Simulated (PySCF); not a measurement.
# How long does PBE0 take for BeF4?

BeF4 (SMILES [F][Be-2]([F])([F])[F]) has 5 atoms, and is taken here with a charge of −2 and with spin multiplicity 1. An NMR calculation at the PBE0/pcSseg-2 level (165 basis functions) took 5.2 s in PySCF, on 1 thread of an Intel Xeon 6975P-C (Granite Rapids). Every run below took under ten seconds.

Neighbour distances: Be–F 1.60 Å. NMR calculations, computed with PySCF 2.14.0 (with in-house routines). Settings: pcSseg-2 (165 functions); density fitting. Each one ran with 1 thread of an Intel Xeon 6975P-C (Granite Rapids).
- KT3: 6.7 s; HOMO–LUMO gap 4.47 eV
- B97-2: 4.7 s; HOMO–LUMO gap 6.82 eV
- PBE0 (also field gradients): 5.2 s; HOMO–LUMO gap 7.14 eV
- ωB97X-D: 5.9 s; HOMO–LUMO gap 10.51 eV

At the same numerical settings on the same kind of machine, ωB97X-D took about 0.88 times as long as KT3. A ratio under one can come from fewer iterations or a quieter host. No ratio to KT3 is drawn for PBE0, since the runs differ in settings.

Times are wall-clock times, each measured once on a host shared with other jobs, which makes it rough. The results hold for the settings shown, and need not be converged.
